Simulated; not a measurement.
# Timings for C6H11B: HF and r²SCAN

C6H11B (SMILES BC1CC=CC1C) has 18 atoms, and is taken here as neutral and with spin multiplicity 1. A run at the r²SCAN-D4/def2-SVP level (153 basis functions) finished in 2.2 s, on 4 threads of an Arm Neoverse V1. Every run below took under ten seconds.

Neighbour distances: C–C 1.32 to 1.55 Å, B–C 1.57 Å, C–H 1.08 to 1.10 Å, B–H 1.17 Å. Single points, run with an electronic-structure code. Each one ran with 4 threads of an Arm Neoverse V1.

| Method | Basis | Energy (hartree) | Wall time | Notes |
| --- | --- | --- | --- | --- |
| r²SCAN-D4 | def2-SVP (153 functions) | −259.70176 | 2.2 s | no search from other starts |
| HF | STO-3G (46 functions) | −255.18793 | 0.20 s |  |

No ratio is drawn from the two times, since the runs differ in settings.

The r²SCAN-D4/def2-SVP run was launched with `dft run input.yaml --threads 4 --pin off --max-ram 7830MiB --events-out events.jsonl --progress --plain --runs-dir runs`.

Each time is the wall time of a single run on a shared host, where other jobs can slow it. The times of the program are those of a development build of December 2026. Unless noted, its times include a search for a lower state from other starts. Results belong to these settings; their convergence is not shown here.
